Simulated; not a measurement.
# How long does CCSD(T) take for SiH2TeS?

SiH2TeS has 5 atoms, and is taken here as neutral and with spin multiplicity 1. A run at the CCSD(T)/def2-TZVPP level (162 basis functions) needed 40 s, on 2 threads of an Arm Neoverse V1. Every run below took under a minute.

Neighbour distances include: Te–S 2.42 Å, Si–Te 2.62 Å, Si–S 2.37 Å, S–H 1.35 Å. Single points, computed with an electronic-structure code. Settings: def2-TZVPP (162 functions); core potential. Each run used 2 threads of an Arm Neoverse V1.
- PBE-D4: 1.8 s; energy −956.61368 hartree
- r²SCAN-D4: 4.1 s; energy −956.97831 hartree
- B3LYP-D4: 2.4 s; energy −957.06458 hartree
- PBE0-D4: 2.8 s; energy −956.68520 hartree, HOMO–LUMO gap 3.70 eV
- ωB97M-V: 11 s; energy −956.85632 hartree
- CCSD(T) (14 frozen orbitals): 40 s; energy −955.42270 hartree, correlation energy −0.78687 hartree

With matching settings and hardware, r²SCAN-D4 took about 2.3 times as long as PBE-D4, ωB97M-V about 6.0 times and CCSD(T) about 23 times.

The CCSD(T) run was launched with `dft run in.yaml --threads 2 --pin off --events-out ev --progress --plain --max-ram 4352MiB`.

Each time is the wall time of a single run on a shared host, where other jobs can slow it. The program was a development build of December 2026, and later builds may differ in speed. Unless noted, its times include a search for a lower state from other starts. The results hold for the settings shown, and need not be converged.
